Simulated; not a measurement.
# How long does r²SCAN take for BSiH4OCl3?

BSiH4OCl3 (SMILES [BH3-][OH+][Si](Cl)(Cl)Cl) has 10 atoms, and is taken here as neutral and with spin multiplicity 1. A run at the r²SCAN-D4/def2-SVP level (120 basis functions) took 4.2 s, on 2 threads of an Intel Xeon Platinum 8175M (Skylake). Every run below took under ten seconds.

Neighbour distances include: Si–Cl 1.99 to 2.02 Å, Si–O 1.65 Å, B–O 1.74 Å, O–H 0.96 Å. Single points, run with an electronic-structure code. Hardware for each run: 2 threads of an Intel Xeon Platinum 8175M (Skylake).
- r²SCAN-D4 (def2-SVP, 120 functions; no search from other starts): 4.2 s; energy −1771.96936 hartree, HOMO–LUMO gap 6.23 eV
- HF (STO-3G, 50 functions): 0.66 s; energy −1750.05391 hartree

No cost ratio is given, since the runs differ in settings.

The r²SCAN-D4/def2-SVP run was launched with `dft run input.yaml --threads 2 --pin off --max-ram 5220MiB --events-out events.jsonl --progress --plain --runs-dir runs`.

Each time is the wall time of a single run on a shared host, where other jobs can slow it. The times of the program are those of a development build of December 2026. Unless noted, its times include a search for a lower state from other starts. Results belong to these settings; their convergence is not shown here.
